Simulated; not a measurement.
# Timings for CH5F2NOSi: LDA, CCSD(T) and more

CH5F2NOSi (SMILES N[Si](O)(F)CF) has 11 atoms, and is taken here as neutral and with spin multiplicity 1. A run at the CCSD(T)/def2-TZVPP level (267 basis functions) finished in 2.2 min, on 4 threads of an Intel Xeon Platinum 8488C (Sapphire Rapids). Every run below took under five minutes.

Neighbour distances include: Si–F 1.60 Å, Si–O 1.63 Å, Si–N 1.69 Å, Si–C 1.88 Å. Single points, run with an electronic-structure code. Each run used 4 threads of an Intel Xeon Platinum 8488C (Sapphire Rapids).

| Method | Basis | Energy (hartree) | Correlation energy (hartree) | HOMO–LUMO gap (eV) | Dipole (D) | Wall time | Notes |
| --- | --- | --- | --- | --- | --- | --- | --- |
| LDA | def2-TZVPP (267 functions) | −656.82378 | – | 6.24 | – | 0.95 s |  |
| BLYP-D4 | def2-TZVPP (267 functions) | −660.55538 | – | 6.22 | – | 1.4 s |  |
| B97M-V | def2-TZVPP (267 functions) | −660.42798 | – | 7.03 | – | 3.9 s |  |
| r²SCAN-D4 | def2-TZVPP (267 functions) | −660.41282 | – | 7.17 | 2.29 | 2.6 s | also forces |
| HSE06-D4 | def2-TZVPP (267 functions) | −660.08573 | – | 7.97 | – | 2.3 s |  |
| PBE0-D4 | def2-TZVPP (267 functions) | −660.10912 | – | 8.75 | – | 2.0 s |  |
| r²SCANh-D4 | def2-TZVPP (267 functions) | −660.39148 | – | 8.07 | – | 2.8 s |  |
| PBE-QIDH | def2-TZVPP (267 functions) | −659.97701 | – | – | – | 4.1 s | 10 frozen orbitals |
| MP2 | def2-QZVPP (505 functions) | −659.61404 | −1.34065 | – | – | 16 s | 10 frozen orbitals |
| RPA@PBE | def2-TZVPP (267 functions) | −660.08562 | −1.91183 | – | – | 3.8 s | 10 frozen orbitals |
| CCSD(T) | def2-TZVPP (267 functions) | −659.54898 | −1.30274 | – | – | 2.2 min | 10 frozen orbitals |

On like hardware and at like settings, PBE-QIDH/def2-TZVPP took about 3.0 times as long as BLYP-D4/def2-TZVPP, RPA@PBE/def2-TZVPP about 2.8 times and CCSD(T)/def2-TZVPP about 97 times. No ratio to BLYP-D4/def2-TZVPP is drawn for r²SCAN-D4/def2-TZVPP or MP2/def2-QZVPP, since the runs differ in settings.

The CCSD(T)/def2-TZVPP run was launched with `dft run in.yaml --threads 4 --pin off --events-out ev --progress --plain --max-ram 10444MiB`.

Each time is the wall time of a single run on a shared host, where other jobs can slow it. The program was a development build of December 2026, and later builds may differ in speed. Unless noted, its times include a search for a lower state from other starts. The results hold for the settings shown, and need not be converged.
